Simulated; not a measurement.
What HF and r²SCAN cost for C2H8BSi

C2H8BSi has 12 atoms, and is taken here as neutral and with spin multiplicity 2. A run at the r²SCAN-D4/def2-SVP level (100 basis functions) finished in 3.3 s, on 2 threads of an Arm Neoverse V2. Every run below took under ten seconds.

Neighbour distances include: Si–C 1.90 Å, B–Si 2.15 Å, B–C 1.57 Å, Si–H 1.47 Å. Single points, run with an electronic-structure code. Settings: unrestricted. Each run used 2 threads of an Arm Neoverse V2.

Method     Basis                     Energy (hartree)  Wall time  Notes
r²SCAN-D4  def2-SVP (100 functions)  −395.04683        3.3 s      no search from other starts
HF         STO-3G (32 functions)     −389.39448        0.18 s

No cost ratio is given, since the runs differ in settings.

The r²SCAN-D4/def2-SVP run was launched with:
    dft run input.yaml --threads 2 --pin off --max-ram 4350MiB --events-out events.jsonl --progress --plain --runs-dir runs

Times are wall-clock times, each measured once on a shared host, where other jobs can slow it. The times of the program are those of a development build of December 2026. Unless noted, its times include a search for a lower state from other starts. Results belong to these settings; their convergence is not shown here.
